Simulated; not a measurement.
The cost of calculations on C2H5Cl2Si

C2H5Cl2Si has 10 atoms, and is taken here as neutral and with spin multiplicity 2. A run at the CCSD(T)/def2-SVP level (107 basis functions) finished in 27 s, on 1 thread of an Intel Xeon 6975P-C (Granite Rapids). Every run below took under a minute.

Neighbour distances: Si–Cl 2.09 Å, Si–C 1.84 to 1.87 Å, C–H 1.10 Å. Single points, computed with an electronic-structure code. Settings: def2-SVP (107 functions); unrestricted. Each run used 1 thread of an Intel Xeon 6975P-C (Granite Rapids).

Method   Energy (hartree)  Correlation energy (hartree)  Wall time  Notes
PBE      −1288.09538       –                             2.8 s
r²SCAN   −1288.61547       –                             5.4 s
HF       −1286.23111       –                             1.6 s
B3LYP    −1288.78591       –                             3.9 s
ωB97M-V  −1288.63298       –                             14 s
MP2      −1286.84357       −0.61246                      1.9 s      17 frozen orbitals
CCSD(T)  −1286.92268       −0.69158                      27 s       17 frozen orbitals

No ratio to PBE is drawn for the higher levels, because of different settings or searches for a lower state. MP2 gives 89 % of the correlation energy of CCSD(T).

The CCSD(T) run was launched with:
    dft run molecule.yaml --threads 1 --pin off --max-ram 3480MiB --events-out events.jsonl --progress --plain --runs-dir runs

Times are wall-clock times, each measured once on a host shared with other jobs, which makes it rough. The times of the program are those of a development build of December 2026. Unless noted, its times include a search for a lower state from other starts. The results hold for the settings shown, and need not be converged.
